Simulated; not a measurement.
The cost of calculations on CH3Si3

CH3Si3 (SMILES C1=[Si-][SiH2][Si]1) has 7 atoms, and is taken here with a charge of −1 and with spin multiplicity 1. A run at the r²SCAN-D4/def2-SVPD level (116 basis functions) finished in 4.2 s, on 2 threads of an Arm Neoverse N1.

Neighbour distances: Si–Si 2.31 Å, Si–C 1.84 Å, Si–H 1.53 Å, C–H 1.11 Å. Single points, run with an electronic-structure code. Hardware for each run: 2 threads of an Arm Neoverse N1.

Method     Basis                      Energy (hartree)  HOMO–LUMO gap (eV)  Wall time  Notes
r²SCAN-D4  def2-SVPD (116 functions)  −907.94244        0.74                4.2 s      no search from other starts
HF         STO-3G (35 functions)      −895.65918        –                   0.24 s

No ratio is drawn from the two times, since the runs differ in settings. The highest filled level lies above zero in at least one run, where the extra charge is then held only by the finite basis.

The r²SCAN-D4/def2-SVPD run was launched with:
    dft run input.yaml --threads 2 --pin off --max-ram 4350MiB --events-out events.jsonl --progress --plain --runs-dir runs

Times are wall-clock times, each measured once on a shared host, where other jobs can slow it. The times of the program are those of a development build of December 2026. Unless noted, its times include a search for a lower state from other starts. The results hold for the settings shown, and need not be converged.
